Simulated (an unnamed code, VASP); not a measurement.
ScAgTe2: results and run times by method

The system is a crystal of composition ScAgTe2. A relaxation of cell and atoms at the r²SCAN+rVV10 level (8 atoms, 6×6×6 k mesh) needed 3.7 h in VASP, with 1 MPI rank on an Intel Xeon.

Starting cell: 8 atoms, space group I4_1/amd, edges of 7.273 Å, angles of 132.8°, 132.8° and 69°, 25.44 Å³ per atom. Relaxation of cell and atoms, run with VASP 6.6.1. Settings: plane waves to 600 eV with PAW (Ag, Sc_sv, Te); a 6×6×6 k mesh; no spin polarisation. r²SCAN+rVV10 took 3.7 h with 1 MPI rank on an Intel Xeon. Result: relaxed volume 26.55 Å³/atom, no gap.

The time of r²SCAN+rVV10 includes a first step with PBE, which took 5.9 min.

Starting cell: 8 atoms, space group I4_1/amd, edges of 7.638 Å, angles of 131.8°, 131.8° and 70.5°, 30.31 Å³ per atom. Relaxation of cell and atoms, computed with the unnamed code. Further output: fields on a grid. Settings: plane waves to 420 eV with PAW; a 6×6×6 k mesh; no spin polarisation; PBEsol. Result: relaxed volume 25.44 Å³/atom, no gap.

Each step of the r²SCAN+rVV10 run was launched with:
    mpirun -np 1 vasp_std > vasp.out

Times are wall-clock times, each measured once on a host shared with other jobs, which makes it rough. Results belong to these settings; their convergence is not shown here.
